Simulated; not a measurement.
What PBE and RPA@PBE cost for Au2Ag

Au2Ag has 3 atoms, and is taken here with a charge of −1 and with spin multiplicity 3, which need not be its ground state. A run at the RPA@PBE/def2-TZVPD level (126 basis functions) needed 4.6 s, on 4 threads of an Arm Neoverse V2, building on an earlier run.

Neighbour distances: Au–Au 2.68 Å, Au–Ag 2.78 Å. Single points, computed with an electronic-structure code. Settings: def2-TZVPD (126 functions); unrestricted; no search from other starts; core potential; started from an earlier run. Each run used 4 threads of an Arm Neoverse V2.

Method      Energy (hartree)  Correlation energy (hartree)  Wall time  Notes
PBE-D4      −418.67708        –                             2.4 s
r²SCAN-D4   −418.74156        –                             5.5 s
HF          −415.77150        –                             1.2 s
B3LYP-D4    −418.73234        –                             3.2 s
HSE06-D4    −418.55147        –                             3.0 s
r²SCAN0-D4  −418.57189        –                             6.5 s
B2PLYP      −418.03077        –                             4.8 s      no frozen orbitals
RPA@PBE     −417.45140        −1.75592                      4.6 s      no frozen orbitals

No ratio to PBE-D4 is drawn for the higher levels, because of a start from an earlier run. The highest filled level lies above zero in at least one run, where the extra charge is then held only by the finite basis.

The RPA@PBE run was launched with:
    dft run in.yaml --threads 4 --pin off --events-out ev --progress --plain --max-ram 3916MiB

Each time is the wall time of a single run on a shared host, where other jobs can slow it. The times of the program are those of a development build of December 2026. The results hold for the settings shown, and need not be converged.
